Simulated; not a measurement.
# The cost of calculations on CH6BNSe

CH6BNSe (SMILES CB(N)[SeH]) has 10 atoms, and is taken here as neutral and with spin multiplicity 1. A run at the CCSD(T)/def2-TZVPP level (225 basis functions) finished in 2.1 min, on 4 threads of an Arm Neoverse V1.

Neighbour distances include: B–Se 1.97 Å, B–N 1.39 Å, B–C 1.57 Å, Se–H 1.47 Å. Single points, computed with an electronic-structure code. Each one ran with 4 threads of an Arm Neoverse V1.

| Method | Basis | Energy (hartree) | Correlation energy (hartree) | HOMO–LUMO gap (eV) | Dipole (D) | Wall time | Notes |
| --- | --- | --- | --- | --- | --- | --- | --- |
| LDA | def2-TZVPP (225 functions) | −2518.45250 | – | 4.92 | – | 2.0 s |  |
| revPBE-D4 | def2-TZVPP (225 functions) | −2522.78805 | – | 4.99 | – | 3.0 s |  |
| B97M-V | def2-TZVPP (225 functions) | −2522.57027 | – | 5.44 | – | 9.5 s |  |
| r²SCAN-D4 | def2-TZVPP (225 functions) | −2522.92118 | – | 5.66 | 2.08 | 6.0 s | also forces |
| CAM-B3LYP-D4 | def2-TZVPP (225 functions) | −2523.06783 | – | 9.05 | – | 3.2 s |  |
| HSE06-D4 | def2-TZVPP (225 functions) | −2522.57111 | – | 6.17 | – | 3.1 s |  |
| PBE0-D4 | def2-TZVPP (225 functions) | −2522.57597 | – | 6.94 | – | 3.3 s |  |
| PBE-QIDH | def2-TZVPP (225 functions) | −2522.23735 | – | – | – | 4.9 s | 12 frozen orbitals |
| MP2 | def2-QZVPP (440 functions) | −2521.63058 | −1.10605 | – | – | 20 s | 12 frozen orbitals |
| RPA@PBE | def2-TZVPP (225 functions) | −2521.66787 | −1.24213 | – | – | 7.0 s | 12 frozen orbitals |
| CCSD(T) | def2-TZVPP (225 functions) | −2521.30566 | −0.83417 | – | – | 2.1 min | 12 frozen orbitals |

On like hardware and at like settings, PBE-QIDH/def2-TZVPP took about 2.4 times as long as LDA/def2-TZVPP, RPA@PBE/def2-TZVPP about 3.5 times and CCSD(T)/def2-TZVPP about 63 times. No ratio to LDA/def2-TZVPP is drawn for r²SCAN-D4/def2-TZVPP or MP2/def2-QZVPP, since the runs differ in settings.

The CCSD(T)/def2-TZVPP run was launched with `dft run in.yaml --threads 4 --pin off --events-out ev --progress --plain --max-ram 10444MiB`.

Each time is the wall time of a single run on a host shared with other jobs, which makes it rough. The program was a development build of December 2026, and later builds may differ in speed. Unless noted, its times include a search for a lower state from other starts. The results hold for the settings shown, and need not be converged.
